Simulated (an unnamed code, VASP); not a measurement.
# Timings for PtAu2Sb2: PBEsol and r²SCAN

The system is a crystal of composition PtAu2Sb2. A relaxation of cell and atoms at the r²SCAN+rVV10 level (5 atoms, 8×8×8 k mesh) finished in 48 s in the unnamed code, on 2 threads of an AMD EPYC 9R45 (Zen 5).

Starting cell: 5 atoms, space group I4/mmm, edges of 8.314 Å, angles of 154.5°, 154.5° and 36.4°, 21.27 Å³ per atom. Relaxation of cell and atoms, run with the unnamed code. Settings: plane waves to 500 eV with PAW; an 8×8×8 k mesh; no spin polarisation. r²SCAN+rVV10 took 48 s on 2 threads of an AMD EPYC 9R45 (Zen 5). Result: relaxed volume 21.53 Å³/atom, no gap.

The cell is the same as at the start above. Single point with forces and stress, run with VASP 6.6.1. Settings: plane waves to 500 eV with PAW (Au, Pt, Sb); an 8×8×8 k mesh; no spin polarisation; PBEsol. Result: no gap, pressure −0.2 GPa, largest force 0.014 eV/Å.

The r²SCAN+rVV10 run was launched with `dft run input.yaml --threads 2 --pin off --max-ram 2211MiB --backend cpu --events-out ev --progress --plain --runs-dir out`.

Times are wall-clock times, each measured once on a host shared with other jobs, which makes it rough. The unnamed code was a development build of December 2026, and later builds may differ in speed. The results hold for the settings shown, and need not be converged.
